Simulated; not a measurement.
Timings for C3H4OSi: BLYP, CCSD(T) and more

C3H4OSi (SMILES C#C[SiH2]C=O) has 9 atoms, and is taken here as neutral and with spin multiplicity 1. A run at the CCSD(T)/def2-TZVPP level (222 basis functions) took 2.4 min, on 2 threads of an Arm Neoverse V1. Every run below took under five minutes.

Neighbour distances include: Si–C 1.82 to 1.93 Å, C–O 1.20 Å, C–C 1.21 Å, Si–H 1.48 Å. Single points, computed with an electronic-structure code. Each one ran with 2 threads of an Arm Neoverse V1.

Method      Basis                       Energy (hartree)  Correlation energy (hartree)  HOMO–LUMO gap (eV)  Dipole (D)  Wall time  Notes
BLYP-D4     def2-TZVPP (222 functions)  −481.40138        –                             2.83                –           2.9 s
revPBE-D4   def2-TZVPP (222 functions)  −481.34305        –                             2.81                –           2.7 s
B97M-V      def2-TZVPP (222 functions)  −481.34119        –                             3.42                –           13 s
r²SCAN-D4   def2-TZVPP (222 functions)  −481.30092        –                             3.22                2.57        7.0 s      also forces
HF          def2-TZVP (185 functions)   −479.73601        –                             –                   –           1.1 s      density fitting
HSE06-D4    def2-TZVPP (222 functions)  −481.07317        –                             4.54                –           4.6 s
PBE0-D4     def2-TZVPP (222 functions)  −481.08999        –                             5.34                –           4.1 s
r²SCANh-D4  def2-TZVPP (222 functions)  −481.28684        –                             4.18                –           7.5 s
B2PLYP      def2-TZVPP (222 functions)  −481.16995        –                             –                   –           8.0 s      9 frozen orbitals
MP2         def2-QZVPP (418 functions)  −480.61078        −0.85632                      –                   –           34 s       9 frozen orbitals
RPA@PBE     def2-TZVPP (222 functions)  −480.98179        −1.30410                      –                   –           7.5 s      9 frozen orbitals
CCSD(T)     def2-TZVPP (222 functions)  −480.60628        −0.86908                      –                   –           2.4 min    9 frozen orbitals

At the same numerical settings on the same kind of machine, B2PLYP/def2-TZVPP took about 2.8 times as long as BLYP-D4/def2-TZVPP, RPA@PBE/def2-TZVPP about 2.6 times and CCSD(T)/def2-TZVPP about 50 times. No ratio to BLYP-D4/def2-TZVPP is drawn for r²SCAN-D4/def2-TZVPP or MP2/def2-QZVPP, since the runs differ in settings.

The CCSD(T)/def2-TZVPP run was launched with:
    dft run in.yaml --threads 2 --pin off --events-out ev --progress --plain --max-ram 4352MiB

Each time is the wall time of a single run on a shared host, where other jobs can slow it. The program was a development build of December 2026, and later builds may differ in speed. Unless noted, its times include a search for a lower state from other starts. Results belong to these settings; their convergence is not shown here.
